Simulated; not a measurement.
# What PBE and CCSD(T) cost for CH3FSi2

CH3FSi2 (SMILES C=[Si]=[SiH]F) has 7 atoms, and is taken here as neutral and with spin multiplicity 1. A run at the CCSD(T)/def2-TZVPP level (188 basis functions) finished in 30 s, on 2 threads of an Intel Xeon Platinum 8488C (Sapphire Rapids). Every run below took under a minute.

Neighbour distances include: Si–Si 2.27 Å, Si–F 1.60 Å, Si–C 1.71 Å, Si–H 1.50 Å. Single points, computed with an electronic-structure code. Settings: def2-TZVPP (188 functions). Each one ran with 2 threads of an Intel Xeon Platinum 8488C (Sapphire Rapids).

| Method | Energy (hartree) | Correlation energy (hartree) | HOMO–LUMO gap (eV) | Wall time | Notes |
| --- | --- | --- | --- | --- | --- |
| PBE-D4 | −718.33140 | – | – | 1.3 s |  |
| r²SCAN-D4 | −718.64716 | – | – | 2.4 s |  |
| B3LYP-D4 | −718.81819 | – | – | 1.6 s |  |
| PBE0-D4 | −718.37707 | – | 3.63 | 1.9 s |  |
| ωB97M-V | −718.67404 | – | – | 4.9 s |  |
| CCSD(T) | −717.63432 | −0.71017 | – | 30 s | 12 frozen orbitals |

On like hardware and at like settings, r²SCAN-D4 took about 1.9 times as long as PBE-D4, ωB97M-V about 3.7 times and CCSD(T) about 23 times.

The CCSD(T) run was launched with `dft run in.yaml --threads 2 --pin off --events-out ev --progress --plain --max-ram 4352MiB`.

Times are wall-clock times, each measured once on a shared host, where other jobs can slow it. The program was a development build of December 2026, and later builds may differ in speed. Unless noted, its times include a search for a lower state from other starts. The results hold for the settings shown, and need not be converged.
